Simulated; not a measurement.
# How long does r²SCAN take for CaLa3Hf4?

The system is a crystal of composition CaLa3Hf4. A run at the r²SCAN level (8 atoms, 8×8×2 k mesh) finished in 2.3 min, on 1 thread of an Intel Xeon Platinum 8259CL (Cascade Lake).

Starting cell: 8 atoms, space group P4/mmm, edges of 4.211, 4.211 and 14.159 Å, angles of 90°, 31.39 Å³ per atom. Relaxation of cell and atoms, run with an electronic-structure code. Settings: plane waves to 420 eV with PAW; a 4×4×2 k mesh; no spin polarisation. PBE took 2.3 min on 1 thread of an Intel Xeon Platinum 8259CL (Cascade Lake). Result: relaxed volume 32.86 Å³/atom, no gap.

Another cell: 8 atoms, space group P4/mmm, edges of 4.089, 4.089 and 16.352 Å, angles of 90°, 34.17 Å³ per atom. Single point with forces and stress, run with an electronic-structure code. Settings: plane waves to 500 eV with PAW; an 8×8×2 k mesh; no spin polarisation. r²SCAN took 2.3 min on 1 thread of an Intel Xeon Platinum 8259CL (Cascade Lake). Result: no gap, pressure −0.1 GPa, largest force 0.027 eV/Å.

The r²SCAN run was launched with `dft run input.yaml --threads 1 --pin off --max-ram 2560MiB --backend cpu --events-out ev --progress --plain --runs-dir out`.

Times are wall-clock times, each measured once on a shared host, where other jobs can slow it. The times of the program are those of a development build of December 2026. The results hold for the settings shown, and need not be converged.
